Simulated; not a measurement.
# What PBE and CCSD(T) cost for GeNH5O

GeNH5O has 8 atoms, and is taken here as neutral and with spin multiplicity 1. A run at the CCSD(T)/def2-TZVPP level (180 basis functions) finished in 1.7 min, on 4 threads of an Intel Xeon at 2.5 GHz.

Neighbour distances include: Ge–O 2.06 Å, Ge–N 1.75 Å, Ge–H 1.54 Å, O–H 0.96 to 1.07 Å. The geometry comes from a search for a transition state. Single points, computed with an electronic-structure code. Each run used 4 threads of an Intel Xeon at 2.5 GHz.

| Method | Basis | Energy (hartree) | Correlation energy (hartree) | HOMO–LUMO gap (eV) | Wall time | Notes |
| --- | --- | --- | --- | --- | --- | --- |
| BLYP-D4 | def2-TZVPP (180 functions) | −2210.02691 | – | – | 6.0 s |  |
| PBE-D4 | def2-TZVPP (180 functions) | −2209.53634 | – | – | 7.6 s |  |
| B97M-V | def2-TZVPP (180 functions) | −2209.56977 | – | – | 16 s |  |
| r²SCAN-D4 | def2-TZVPP (180 functions) | −2209.91705 | – | – | 10 s |  |
| HF | STO-3G (33 functions) | −2182.11485 | – | – | 1.1 s |  |
| B3LYP-D4 | def2-TZVPP (180 functions) | −2210.05034 | – | – | 9.6 s |  |
| PBE0-D4 | def2-TZVPP (180 functions) | −2209.58633 | – | 5.77 | 8.0 s |  |
| ωB97M-V | def2-TZVPP (180 functions) | −2209.82044 | – | – | 18 s |  |
| PBE-QIDH | def2-TZVPP (180 functions) | −2209.23815 | – | – | 17 s | 11 frozen orbitals |
| MP2 | def2-QZVPP (353 functions) | −2208.67044 | −1.04697 | – | 51 s | 11 frozen orbitals |
| RPA@PBE | def2-TZVPP (180 functions) | −2208.68168 | −1.16544 | – | 15 s | 11 frozen orbitals |
| CCSD(T) | def2-TZVPP (180 functions) | −2208.36169 | −0.78751 | – | 1.7 min | 11 frozen orbitals |

No ratio to PBE-D4/def2-TZVPP is drawn for the higher levels, because of different settings or possibly different loads on the hosts.

The CCSD(T)/def2-TZVPP run was launched with `dft run in.yaml --threads 4 --pin off --events-out ev --progress --plain --max-ram 9574MiB`.

Each time is the wall time of a single run on a shared host, where other jobs can slow it. The times of the program are those of a development build of December 2026. Unless noted, its times include a search for a lower state from other starts. The results hold for the settings shown, and need not be converged.
